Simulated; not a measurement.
# C4H2BrClN2: results and run times by method

C4H2BrClN2 (SMILES Clc1nccnc1Br) has 10 atoms, and is taken here as neutral and with spin multiplicity 1. A run at the CCSD(T)/def2-SVP level (144 basis functions) finished in 75 s, on 2 threads of an Arm Neoverse V2. Every run below took under five minutes.

Neighbour distances include: C–Br 1.88 Å, C–Cl 1.72 Å, C–N 1.31 to 1.33 Å, C–C 1.39 to 1.42 Å. Single points, computed with an electronic-structure code. Each one ran with 2 threads of an Arm Neoverse V2.
- MP2 (def2-TZVPP, 304 functions; 20 frozen orbitals): 21 s; energy −3295.00474 hartree, correlation energy −1.47681 hartree
- CCSD(T) (def2-SVP, 144 functions; 20 frozen orbitals): 75 s; energy −3294.02605 hartree, correlation energy −1.26934 hartree

No cost ratio is given, since the runs differ in settings.

Another geometry was used too. Neighbour distances include: C–Br 1.88 Å, C–Cl 1.71 Å, C–N 1.31 to 1.33 Å, C–C 1.39 to 1.40 Å. Single point, computed with an electronic-structure code. Settings: def2-SVP (144 functions); no search from other starts. r²SCAN-D4 took 3.9 s on 2 threads of an Arm Neoverse V2. Result: energy −3296.64324 hartree, HOMO–LUMO gap 4.04 eV.

The CCSD(T)/def2-SVP run was launched with `dft run input.yaml --threads 2 --pin off --max-ram 5220MiB --events-out events.jsonl --progress --plain --runs-dir runs`.

Times are wall-clock times, each measured once on a shared host, where other jobs can slow it. The times of the program are those of a development build of December 2026. Unless noted, its times include a search for a lower state from other starts. Results belong to these settings; their convergence is not shown here.
